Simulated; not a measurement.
# Timings for Mo23CuS48: PBE, HSE06 and more

The system is a supercell of composition Mo23CuS48 with a charge of −2 per cell. A run at the HSE06 level (72 atoms, 1×1×1 shifted k mesh) took 67 s, on one NVIDIA H100 GPU and 4 threads of an AMD EPYC 7R13 (Zen 3), building on an earlier run. Every run below took under five minutes.

Cell: 72 atoms, edges of 10.816, 10.816 and 12.083 Å, angles of 90°, 90° and 120°, 17.00 Å³ per atom. Single points with forces, computed with an electronic-structure code. Settings: spin-polarised; total moment held. Each run used one NVIDIA H100 GPU and 4 threads of an AMD EPYC 7R13 (Zen 3).
- PBE (plane waves to 420 eV with PAW (an earlier set); 2×2×2 shifted mesh; started from an earlier run; also populations, field gradients and analysis of states): 24 s; gap 0.17 eV, largest force 0.095 eV/Å, net moment 1.00 μB
- r²SCAN (plane waves to 500 eV with PAW (an earlier set); 1×1×1 shifted mesh): 8.6 s; gap 0.41 eV, largest force 0.220 eV/Å, net moment 1.00 μB
- HSE06 (plane waves to 420 eV with PAW (an earlier set); 1×1×1 shifted mesh; started from an earlier run; also populations, field gradients and analysis of states): 67 s; largest force 0.585 eV/Å

No ratio to PBE is drawn for r²SCAN or HSE06, since the runs differ in settings. At one k point in this cell, the results of HSE06 may be off.

Times are wall-clock times, each measured once on a shared host, where other jobs can slow it. Other jobs may have used the GPU too. The program was a development build of December 2026, and later builds may differ in speed. With spin, its times can include a search for a lower state. Gaps lie between the cell's highest filled and lowest empty level on the k mesh. The results hold for the settings shown, and need not be converged.
